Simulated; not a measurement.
# GaNH5Cl: results and run times by method

GaNH5Cl has 8 atoms, and is taken here as neutral and with spin multiplicity 1. A geometry optimisation at the BHLYP-D4/def2-SVP level (89 basis functions) needed 9.6 s, on 2 threads of an Intel Xeon 6975P-C (Granite Rapids).

Neighbour distances at the start: Ga–Cl 2.23 Å, Ga–H 1.55 Å, N–H 1.01 to 1.03 Å. No bond of normal length joins GaH2Cl and NH3, which come within 2.58 Å. Geometry optimisation, computed with an electronic-structure code. Settings: def2-SVP (89 functions). BHLYP-D4 took 9.6 s on 2 threads of an Intel Xeon 6975P-C (Granite Rapids). Result: energy −2442.39952 hartree, dipole 5.90 D.

Neighbour distances at the start: Ga–Cl 2.22 Å, Ga–H 1.55 Å, N–H 1.02 to 1.04 Å. No bond of normal length joins GaH2Cl and NH3, which come within 2.57 Å. Geometry optimisation, run with an electronic-structure code. Settings: def2-SVP (89 functions). r²SCAN took 28 s on 2 threads of an Arm Neoverse V1. Result: energy −2442.38585 hartree, dipole 5.94 D.

The BHLYP-D4 run was launched with `dft run input.yaml --threads 2 --pin off --max-ram 3072MiB --backend cpu --events-out ev --progress --plain --runs-dir out`.

Each time is the wall time of a single run on a host shared with other jobs, which makes it rough. The times of the program are those of a development build of December 2026. Unless noted, its times include a search for a lower state from other starts. Results belong to these settings; their convergence is not shown here.
